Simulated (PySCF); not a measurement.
How long does PBE0 take for C6H8FNSi?

C6H8FNSi (SMILES C=C[SiH2]n1ccc(F)c1) has 17 atoms, and is taken here as neutral and with spin multiplicity 1. An NMR calculation at the PBE0/pcSseg-1 level (200 basis functions) took 33 s in PySCF, on 1 thread of an Arm Neoverse V2.

Neighbour distances include: Si–N 1.78 Å, Si–C 1.86 Å, C–F 1.33 Å, C–N 1.38 Å. NMR calculations, computed with PySCF 2.14.0 (with in-house routines). Settings: pcSseg-1 (200 functions); density fitting. Each run used 1 thread of an Arm Neoverse V2.

Method     Mean C shielding (ppm)  Mean H shielding (ppm)  HOMO–LUMO gap (eV)  Wall time  Notes
CAM-B3LYP  46.7                    25.37                   8.05                42 s
PBE0       52.0                    25.24                   5.58                33 s       also field gradients

No ratio is drawn from the two times, since the runs differ in settings.

Times are wall-clock times, each measured once on a host shared with other jobs, which makes it rough. Results belong to these settings; their convergence is not shown here.
